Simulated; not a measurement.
# What PBE and HSE06 cost for Ga64As63N

The system is a periodic cell of composition Ga64As63N. A run at the HSE06 level (128 atoms, 1×1×1 k mesh) took 2.8 min, on one NVIDIA GB300 GPU and 32 threads of an Arm Neoverse V2. Every run below took under five minutes.

Cell: 128 atoms, edges of 15.953 Å, angles of 60°, 22.43 Å³ per atom. Single points with forces, populations and analysis of states, computed with an electronic-structure code. Settings: a 1×1×1 k mesh; no spin polarisation. Each run used one NVIDIA GB300 GPU and 32 threads of an Arm Neoverse V2.
- PBE (plane waves to 420 eV with PAW): 8.1 s; gap 0.20 eV, largest force 0.129 eV/Å
- r²SCAN (plane waves to 500 eV with PAW): 12 s; gap 0.58 eV, largest force 0.130 eV/Å
- HSE06 (plane waves to 420 eV with PAW): 2.8 min; gap 1.03 eV, largest force 0.078 eV/Å

No ratio to PBE is drawn for r²SCAN or HSE06, because of different settings or a GPU on a shared host. From PBE to HSE06 the gap goes from 0.20 to 1.03 eV.

Times are wall-clock times, each measured once on a host shared with other jobs, which makes it rough. Other jobs may have used the GPU too. The times of the program are those of a development build of December 2026. Gaps are read on the k mesh, which can miss the band edges. Results belong to these settings; their convergence is not shown here.
